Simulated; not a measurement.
# What PBEsol and PBE0 cost for C2H7GeN

C2H7GeN has 11 atoms, and is taken here with a charge of +1 and with spin multiplicity 2. A run at the PBE0-D3(BJ)-ATM/def2-TZVPD level (228 basis functions) took 6.0 s, on 4 threads of an Arm Neoverse V1. Every run below took under a minute.

Neighbour distances include: Ge–N 1.85 Å, C–N 1.43 Å, C–C 1.33 Å, Ge–H 1.50 to 1.53 Å. The geometry need not be a minimum. Single point, computed with an electronic-structure code. Settings: def2-TZVPD (228 functions); unrestricted. PBE0-D3(BJ)-ATM took 6.0 s on 4 threads of an Arm Neoverse V1. Result: energy −2211.48834 hartree.

Another geometry was used too. Neighbour distances: Ge–N 2.30 Å, C–N 1.72 Å, C–C 1.67 Å, N–H 1.26 Å. No bond of normal length joins its 7 pieces, which come within 1.35 Å. The geometry need not be a minimum. Single point with forces, run with an electronic-structure code. Settings: aug-cc-pVDZ (168 functions); unrestricted. PBEsol took 14 s on 4 threads of an Arm Neoverse V1. Result: energy −2208.97377 hartree.

The PBE0-D3(BJ)-ATM/def2-TZVPD run was launched with `dft run in.yaml --threads 4 --pin off --events-out ev --progress --plain --max-ram 10444MiB`.

Each time is the wall time of a single run on a shared host, where other jobs can slow it. The program was a development build of December 2026, and later builds may differ in speed. Unless noted, its times include a search for a lower state from other starts. The results hold for the settings shown, and need not be converged.
